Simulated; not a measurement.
# How long does HSE06 take for Ta12N19?

The system is a supercell of composition Ta12N19. A run at the HSE06 level (31 atoms, 1×1×1 shifted k mesh) took 91 s, on 8 threads of an Arm Neoverse V2, building on an earlier run.

Cell: 31 atoms, edges of 5.462, 10.924 and 10.235 Å, angles of 90°, 90° and 138.4°, 13.07 Å³ per atom. Single points with forces, run with an electronic-structure code. Settings: a 1×1×1 shifted k mesh; spin-polarised; total moment held. Each one ran with 8 threads of an Arm Neoverse V2.
- LDA (plane waves to 420 eV with PAW (an earlier set)): 5.7 s; gap 0.08 eV, largest force 0.314 eV/Å, net moment 1.00 μB
- r²SCAN (plane waves to 500 eV with PAW (an earlier set)): 14 s; gap 0.19 eV, largest force 0.439 eV/Å, net moment 1.00 μB
- HSE06 (plane waves to 420 eV with PAW (an earlier set); started from an earlier run; also populations, field gradients and analysis of states): 91 s; gap 0.61 eV, largest force 0.468 eV/Å, net moment 1.00 μB

No ratio to LDA is drawn for r²SCAN or HSE06, since the runs differ in settings. From LDA to HSE06 the gap goes from 0.08 to 0.61 eV. At one k point in this cell, the results of HSE06 may be off.

The HSE06 run was launched with `dft run input.yaml --threads 8 --pin off --max-ram 19783MiB --backend cpu --events-out ev --progress --plain --runs-dir out`.

Each time is the wall time of a single run on a host shared with other jobs, which makes it rough. The times of the program are those of a development build of December 2026. With spin, its times can include a search for a lower state. Gaps lie between the cell's highest filled and lowest empty level on the k mesh. The 1×1×1 mesh is coarse, and a denser one would cost more. The results hold for the settings shown, and need not be converged.
